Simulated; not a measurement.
# RhP3: results and run times by method

The system is a crystal of composition RhP3. A relaxation of cell and atoms at the r²SCAN level (16 atoms, 6×6×6 k mesh) needed 61 s, on 4 threads of an Intel Xeon at 2.7 GHz. Every run below took under five minutes.

Starting cell: 16 atoms, space group Im-3, edges of 6.945 Å, angles of 109.5°, 16.12 Å³ per atom. Relaxations of cell and atoms, run with an electronic-structure code. Settings: a 6×6×6 k mesh; no spin polarisation.

| Method | Basis | Relaxed volume (Å³/atom) | Gap (eV) | Wall time | Hardware |
| --- | --- | --- | --- | --- | --- |
| PBE | PAW, 420 eV | 16.36 | none | 2.6 min | 1 thread, Arm Neoverse V1 |
| r²SCAN | PAW, 500 eV | 16.16 | none | 61 s | 4 threads, Intel Xeon at 2.7 GHz |

No ratio is drawn from the two times, since the runs differ in hardware and settings.

The r²SCAN run was launched with `dft run input.yaml --threads 4 --pin off --max-ram 8192MiB --backend cpu --events-out ev --progress --plain --runs-dir out`.

Times are wall-clock times, each measured once on a shared host, where other jobs can slow it. The times of the program are those of a development build of December 2026. The results hold for the settings shown, and need not be converged.
